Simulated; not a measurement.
# What PBE and r²SCAN cost for BeRu3

The system is a crystal of composition BeRu3. A relaxation of cell and atoms at the r²SCAN level (4 atoms, 6×6×6 k mesh) finished in 48 s, on 1 thread of a virtual AMD Turin (Zen 5).

Starting cell: 4 atoms, space group I4/mmm, edges of 4.706 Å, angles of 134.9°, 134.9° and 65.7°, 12.89 Å³ per atom. Relaxations of cell and atoms, computed with an electronic-structure code. Settings: no spin polarisation.

| Method | Basis | k mesh | Relaxed volume (Å³/atom) | Gap (eV) | Wall time | Hardware |
| --- | --- | --- | --- | --- | --- | --- |
| PBE | PAW, 420 eV | 18×18×18 | 12.78 | none | 3.5 min | 1 thread, Arm Neoverse V1 |
| r²SCAN | PAW, 500 eV | 6×6×6 | 12.54 | none | 48 s | 1 thread, virtual AMD Turin (Zen 5) |

No ratio is drawn from the two times, since the runs differ in hardware and settings.

The r²SCAN run was launched with `dft run input.yaml --threads 1 --pin off --max-ram 3072MiB --backend cpu --events-out ev --progress --plain --runs-dir out`.

Times are wall-clock times, each measured once on a shared host, where other jobs can slow it. The times of the program are those of a development build of December 2026. Results belong to these settings; their convergence is not shown here.
